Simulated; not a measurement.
# Timings for Li3Cl2: PBE, PBE0 and more

Li3Cl2 has 5 atoms, and is taken here with a charge of −1 and with spin multiplicity 3, which need not be its ground state. A run at the PBE0-D4/def2-TZVPD level (143 basis functions) took 3.5 s, on 4 threads of an Arm Neoverse V1. Every run below took under ten seconds.

Neighbour distances: Li–Cl 2.17 to 2.18 Å, Li–Li 3.05 to 3.19 Å. Single points, run with an electronic-structure code. Settings: def2-TZVPD (143 functions); unrestricted; no search from other starts. Each one ran with 4 threads of an Arm Neoverse V1.

| Method | Energy (hartree) | Wall time | Notes |
| --- | --- | --- | --- |
| PBE-D4 | −942.76241 | 4.1 s | started from an earlier run |
| r²SCAN-D4 | −943.13254 | 4.9 s | started from an earlier run |
| PBE0-D4 | −942.84978 | 3.5 s |  |

No ratio to PBE-D4 is drawn for r²SCAN-D4 or PBE0-D4, because of different settings or a start from an earlier run. The highest filled level lies above zero in at least one run, where the extra charge is then held only by the finite basis.

The PBE0-D4 run was launched with `dft run in.yaml --threads 4 --pin off --events-out ev --progress --plain --max-ram 3916MiB`.

Times are wall-clock times, each measured once on a host shared with other jobs, which makes it rough. The program was a development build of December 2026, and later builds may differ in speed. The results hold for the settings shown, and need not be converged.
